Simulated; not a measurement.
# MoGa at 2 levels of theory: results, times and hardware

The system is a crystal of composition MoGa. A run at the r²SCAN level (2 atoms, 18×18×10 k mesh) took 40 s, on 1 thread of an Intel Xeon at 2.5 GHz (Skylake/Cascade Lake). Every run below took under five minutes.

Cell: 2 atoms, space group P-6m2, edges of 2.871, 2.871 and 4.376 Å, angles of 90°, 90° and 120°, 15.62 Å³ per atom. Single points with forces and stress, computed with an electronic-structure code. Settings: an 18×18×10 k mesh; no spin polarisation. Hardware for each run: 1 thread of an Intel Xeon at 2.5 GHz (Skylake/Cascade Lake).

| Method | Basis | Gap (eV) | Pressure (GPa) | Wall time | Notes |
| --- | --- | --- | --- | --- | --- |
| PBE | PAW, 420 eV | none | 0.0 | 75 s | also bands on a path, DOS, Bader charges, populations and fields on a grid |
| r²SCAN | PAW, 500 eV | none | −3.5 | 40 s |  |

No ratio is drawn from the two times, since the runs differ in settings.

The r²SCAN run was launched with `dft run input.yaml --threads 1 --pin off --max-ram 2560MiB --backend cpu --events-out ev --progress --plain --runs-dir out`.

Each time is the wall time of a single run on a shared host, where other jobs can slow it. The times of the program are those of a development build of December 2026. Results belong to these settings; their convergence is not shown here.
